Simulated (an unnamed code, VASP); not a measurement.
# The cost of calculations on MgH2O2

The system is a crystal of composition MgH2O2. A run at the HSE06 level (5 atoms, 6×6×4 k mesh) took 7.2 s in the unnamed code, on 4 threads of an Arm Neoverse V2.

Cell: 5 atoms, space group P-3m1, edges of 3.134, 3.134 and 4.613 Å, angles of 90°, 90° and 60°, 7.85 Å³ per atom. Single points with forces and stress, run with the unnamed code. Settings: no spin polarisation.

| Method | Basis | k mesh | Gap (eV) | Pressure (GPa) | Largest force (eV/Å) | Wall time | Hardware | Notes |
| --- | --- | --- | --- | --- | --- | --- | --- | --- |
| PBE | PAW, 420 eV | 12×12×6 | 4.60 | 5.4 | 0.360 | 3.4 s | 2 threads, Arm Neoverse N1 | also bands on a path |
| PBEsol | PAW, 420 eV | 6×6×4 | 4.42 | 2.5 | 0.602 | 0.39 s | 4 threads, Arm Neoverse V2 |  |
| r²SCAN | PAW, 500 eV | 12×12×6 | 5.32 | 0.8 | 0.063 | 7.5 s | 2 threads, Arm Neoverse N1 | also bands on a path |
| HSE06 | PAW, 420 eV | 6×6×4 | 6.45 | 1.0 | 0.230 | 7.2 s | 4 threads, Arm Neoverse V2 |  |
| HSE06 | PAW, 420 eV | 6×6×4 | 6.45 | 1.0 | 0.230 | 29 s | 1 × NVIDIA H100 + 2 threads, AMD EPYC 7R13 (Zen 3) | also bands on a path |

No ratio to PBE is drawn for r²SCAN, HSE06 (CPU) or HSE06 (GPU), since the runs differ in hardware or settings. The gap is 2.03 eV wider with HSE06 (CPU) than with PBEsol.

Starting cell: 5 atoms, space group P-3m1, edges of 3.159, 3.159 and 4.612 Å, angles of 90°, 90° and 120°, 7.97 Å³ per atom. Relaxations of cell and atoms, computed with VASP 6.6.1. Settings: a 12×12×6 k mesh; no spin polarisation.

| Method | Basis | Relaxed volume (Å³/atom) | Gap (eV) |
| --- | --- | --- | --- |
| PBE-D4 | PAW (H, Mg, O), 600 eV | 8.00 | 4.44 |
| r²SCAN+rVV10 | PAW (H, Mg, O), 660 eV | 7.72 | 5.29 |

The HSE06 (CPU) run was launched with `dft run input.yaml --threads 4 --pin off --max-ram 4608MiB --backend cpu --events-out ev --progress --plain --runs-dir out`.

Each time is the wall time of a single run on a shared host, where other jobs can slow it. Other jobs may have used the GPU too. The unnamed code was a development build of December 2026, and later builds may differ in speed. Gaps are read on the k mesh, which can miss the band edges. The results hold for the settings shown, and need not be converged.
